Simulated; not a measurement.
# C4H8BN at 3 levels of theory: results, times and hardware

C4H8BN (SMILES BC(C=C)=CN) has 14 atoms, and is taken here as neutral and with spin multiplicity 1. A run at the CCSD(T)/def2-SVP level (124 basis functions) needed 7.8 s, on 2 threads of an Intel Xeon 6975P-C (Granite Rapids). Every run below took under ten seconds.

Neighbour distances include: C–N 1.34 Å, C–C 1.34 to 1.47 Å, B–C 1.52 Å, N–H 1.01 Å. Single points, computed with an electronic-structure code. Hardware for each run: 2 threads of an Intel Xeon 6975P-C (Granite Rapids).

| Method | Basis | Energy (hartree) | Correlation energy (hartree) | Wall time | Notes |
| --- | --- | --- | --- | --- | --- |
| MP2 | def2-TZVPP (298 functions) | −236.26475 | −0.95736 | 6.6 s | 6 frozen orbitals |
| CCSD(T) | def2-SVP (124 functions) | −235.91955 | −0.87418 | 7.8 s | 6 frozen orbitals |

No cost ratio is given, since the runs differ in settings.

Another geometry was used too. Neighbour distances include: C–N 1.36 Å, C–C 1.33 to 1.47 Å, B–C 1.53 Å, N–H 1.00 to 1.01 Å. Single point, computed with an electronic-structure code. Settings: def2-SVP (124 functions); no search from other starts. r²SCAN-D4 took 1.2 s on 2 threads of an Intel Xeon 6975P-C (Granite Rapids). Result: energy −236.47036 hartree, HOMO–LUMO gap 3.61 eV.

The CCSD(T)/def2-SVP run was launched with `dft run input.yaml --threads 2 --pin off --max-ram 5220MiB --events-out events.jsonl --progress --plain --runs-dir runs`.

Times are wall-clock times, each measured once on a shared host, where other jobs can slow it. The program was a development build of December 2026, and later builds may differ in speed. Unless noted, its times include a search for a lower state from other starts. Results belong to these settings; their convergence is not shown here.
